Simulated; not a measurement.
# AlPH3Cl3 at 6 levels of theory: results, times and hardware

AlPH3Cl3 has 8 atoms, and is taken here with a charge of +1 and with spin multiplicity 2. A run at the B3LYP-D4/def2-TZVP level (203 basis functions) took 28 s, on 2 threads of an AMD EPYC 7R13 (Zen 3), building on an earlier run. Every run below took under a minute.

Neighbour distances: Al–Cl 2.12 to 2.13 Å, Al–P 2.49 Å, P–H 1.43 Å. Single points, computed with an electronic-structure code. Settings: unrestricted; no search from other starts. Hardware for each run: 2 threads of an AMD EPYC 7R13 (Zen 3).

| Method | Basis | Energy (hartree) | Wall time | Notes |
| --- | --- | --- | --- | --- |
| PBE-D4 | def2-TZVP (203 functions) | −1965.24703 | 8.5 s | started from an earlier run |
| HF | def2-mTZVPP (145 functions) | −1962.79222 | 12 s | also forces |
| B3LYP-D4 | def2-TZVP (203 functions) | −1966.19100 | 28 s | started from an earlier run |
| PBE0-D4 | def2-TZVP (203 functions) | −1965.39508 | 36 s |  |

No ratio to PBE-D4/def2-TZVP is drawn for B3LYP-D4/def2-TZVP or PBE0-D4/def2-TZVP, because of different settings or a start from an earlier run.

Another geometry was used too. Neighbour distances: Al–Cl 2.11 Å, Al–P 2.48 Å, P–H 1.41 Å. Single points, computed with an electronic-structure code. Settings: unrestricted. Hardware for each run: 4 threads of an Arm Neoverse V1.

| Method | Basis | Energy (hartree) | Wall time | Notes |
| --- | --- | --- | --- | --- |
| B97M-V | def2-TZVPD (251 functions) | −1965.59175 | 21 s | no search from other starts; also forces |
| PBE-QIDH | 6-31G* (96 functions) | −1964.70034 | 31 s | 25 frozen orbitals |

No cost ratio is given, since the runs differ in settings.

The B3LYP-D4/def2-TZVP run was launched with `dft run in.yaml --threads 2 --pin off --events-out ev --progress --plain --max-ram 22528MiB --backend cpu`.

Times are wall-clock times, each measured once on a shared host, where other jobs can slow it. The times of the program are those of a development build of December 2026. Unless noted, its times include a search for a lower state from other starts. The results hold for the settings shown, and need not be converged.
